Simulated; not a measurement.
# CuHg2AlN2: results and run times by method

The system is a crystal of composition CuHg2AlN2. A run at the r²SCAN level (6 atoms, 12×12×4 k mesh) took 59 s, on 1 thread of an Arm Neoverse N1. Every run below took under five minutes.

Starting cell: 6 atoms, space group P-3m1, edges of 3.140, 3.140 and 10.178 Å, angles of 90°, 90° and 120°, 14.49 Å³ per atom. Relaxation of cell and atoms, run with an electronic-structure code. Settings: plane waves to 420 eV with PAW; a 12×12×4 k mesh; no spin polarisation. PBE took 3.4 min on 1 thread of an Arm Neoverse N1. Result: relaxed volume 14.36 Å³/atom, no gap.

Another cell: 6 atoms, space group P-3m1, edges of 3.089, 3.089 and 10.421 Å, angles of 90°, 90° and 120°, 14.36 Å³ per atom. Single point with forces and stress, run with an electronic-structure code. Settings: plane waves to 500 eV with PAW; a 12×12×4 k mesh; no spin polarisation. r²SCAN took 59 s on 1 thread of an Arm Neoverse N1. Result: no gap, pressure −3.7 GPa, largest force 0.070 eV/Å.

The r²SCAN run was launched with `dft run input.yaml --threads 1 --pin off --max-ram 2560MiB --backend cpu --events-out ev --progress --plain --runs-dir out`.

Each time is the wall time of a single run on a shared host, where other jobs can slow it. The program was a development build of December 2026, and later builds may differ in speed. The results hold for the settings shown, and need not be converged.
